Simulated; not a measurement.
# What PBE and HSE06 cost for Si72N97

The system is a supercell of composition Si72N97 with a charge of +1 per cell. A run at the HSE06 level (169 atoms, 1×1×1 shifted k mesh) finished in 2.2 min, on one NVIDIA GB200 GPU and 8 threads of an Arm Neoverse V2. Every run below took under five minutes.

Cell: 169 atoms, edges of 15.249, 15.249 and 8.731 Å, angles of 90°, 90° and 120°, 10.40 Å³ per atom. Single points with forces, populations and analysis of states, computed with an electronic-structure code. Settings: a 1×1×1 shifted k mesh; spin-polarised; symmetry off.
- PBE (plane waves to 420 eV with PAW): 22 s on one NVIDIA H100 GPU and 4 threads of an AMD EPYC 7R13 (Zen 3); gap 0.91 eV, largest force 0.213 eV/Å, net moment 2.00 μB
- r²SCAN (plane waves to 500 eV with PAW): 32 s on one NVIDIA H100 GPU and 4 threads of an AMD EPYC 7R13 (Zen 3); gap 1.36 eV, largest force 0.196 eV/Å, net moment 2.00 μB
- HSE06 (plane waves to 420 eV with PAW): 2.2 min on one NVIDIA GB200 GPU and 8 threads of an Arm Neoverse V2; gap 2.40 eV, largest force 0.922 eV/Å, net moment 2.00 μB

No ratio to PBE is drawn for r²SCAN or HSE06, since the runs differ in hardware or settings. The gap is 1.49 eV wider with HSE06 than with PBE.

The HSE06 run was launched with `dft run in.yaml --threads 8 --pin off --max-ram 118750MiB --runs-dir r --events-out ev --progress --plain --backend cuda --devices 0, --max-vram 170GiB`.

Times are wall-clock times, each measured once on a shared host, where other jobs can slow it. Other jobs may have used the GPU too. The times of the program are those of a development build of December 2026. With spin, its times can include a search for a lower state. Gaps lie between the cell's highest filled and lowest empty level on the k mesh. The 1×1×1 mesh is coarse, and a denser one would cost more. Results belong to these settings; their convergence is not shown here.
